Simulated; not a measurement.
CH3FInSi at 2 levels of theory: results, times and hardware

CH3FInSi has 7 atoms, and is taken here with a charge of +1 and with spin multiplicity 1. A run at the r²SCAN-D4/def2-SVP level (87 basis functions) needed 1.4 s, on 1 thread of an Intel Xeon 6975P-C (Granite Rapids). Every run below took under ten seconds.

Neighbour distances: Si–F 1.64 Å, Si–C 1.79 Å, Si–H 1.45 Å, C–H 1.09 to 1.10 Å. No bond of normal length joins CH3FSi and In, which come within 2.81 Å. Single points, run with an electronic-structure code. Each one ran with 1 thread of an Intel Xeon 6975P-C (Granite Rapids).

Method     Basis                    Energy (hartree)  HOMO–LUMO gap (eV)  Wall time  Notes
r²SCAN-D4  def2-SVP (87 functions)  −618.92596        3.00                1.4 s      no search from other starts; core potential
HF         STO-3G (49 functions)    −6105.44004       –                   0.46 s

No cost ratio is given, since the runs differ in settings.

The r²SCAN-D4/def2-SVP run was launched with:
    dft run input.yaml --threads 1 --pin off --max-ram 2610MiB --events-out events.jsonl --progress --plain --runs-dir runs

Each time is the wall time of a single run on a host shared with other jobs, which makes it rough. The times of the program are those of a development build of December 2026. Unless noted, its times include a search for a lower state from other starts. Results belong to these settings; their convergence is not shown here.
